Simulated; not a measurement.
# CH3BCuF at 2 levels of theory: results, times and hardware

CH3BCuF (SMILES [CH3][Cu-][B+]F) has 7 atoms, and is taken here as neutral and with spin multiplicity 1. A run at the r²SCAN-D4/def2-SVP level (88 basis functions) took 1.3 s, on 2 threads of an Intel Xeon Platinum 8488C (Sapphire Rapids).

Neighbour distances: Cu–C 2.00 Å, Cu–B 1.88 Å, B–F 1.26 Å, C–H 1.10 Å. Single points, computed with an electronic-structure code. Hardware for each run: 2 threads of an Intel Xeon Platinum 8488C (Sapphire Rapids).

| Method | Basis | Energy (hartree) | HOMO–LUMO gap (eV) | Wall time | Notes |
| --- | --- | --- | --- | --- | --- |
| r²SCAN-D4 | def2-SVP (88 functions) | −1804.66335 | 2.51 | 1.3 s | no search from other starts |
| HF | STO-3G (36 functions) | −1781.86172 | – | 1.9 s |  |

No cost ratio is given, since the runs differ in settings.

The r²SCAN-D4/def2-SVP run was launched with `dft run input.yaml --threads 2 --pin off --max-ram 4350MiB --events-out events.jsonl --progress --plain --runs-dir runs`.

Times are wall-clock times, each measured once on a shared host, where other jobs can slow it. The program was a development build of December 2026, and later builds may differ in speed. Unless noted, its times include a search for a lower state from other starts. The results hold for the settings shown, and need not be converged.
